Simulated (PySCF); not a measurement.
# C6H8N2OS: results and run times by method

C6H8N2OS (SMILES CCc1nnc(C(C)=O)s1) has 18 atoms, and is taken here as neutral and with spin multiplicity 1. An NMR calculation at the PBE0/pcSseg-1 level (217 basis functions) took 50 s in PySCF, on 1 thread of an Intel Xeon Platinum 8259CL (Cascade Lake).

Neighbour distances include: C–S 1.73 Å, N–N 1.34 Å, C–O 1.21 Å, C–N 1.30 to 1.31 Å. NMR calculations, computed with PySCF 2.14.0 (with in-house routines). Settings: pcSseg-1 (217 functions); density fitting. Hardware for each run: 1 thread of an Intel Xeon Platinum 8259CL (Cascade Lake).

| Method | Mean C shielding (ppm) | Mean H shielding (ppm) | HOMO–LUMO gap (eV) | Wall time | Notes |
| --- | --- | --- | --- | --- | --- |
| B97-2 | 81.0 | 29.06 | 5.09 | 53 s |  |
| PBE0 | 78.4 | 28.83 | 5.56 | 50 s | continuum solvent, tetrahydrofuran |

No ratio is drawn from the two times, since the runs differ in settings.

Times are wall-clock times, each measured once on a shared host, where other jobs can slow it. The results hold for the settings shown, and need not be converged.
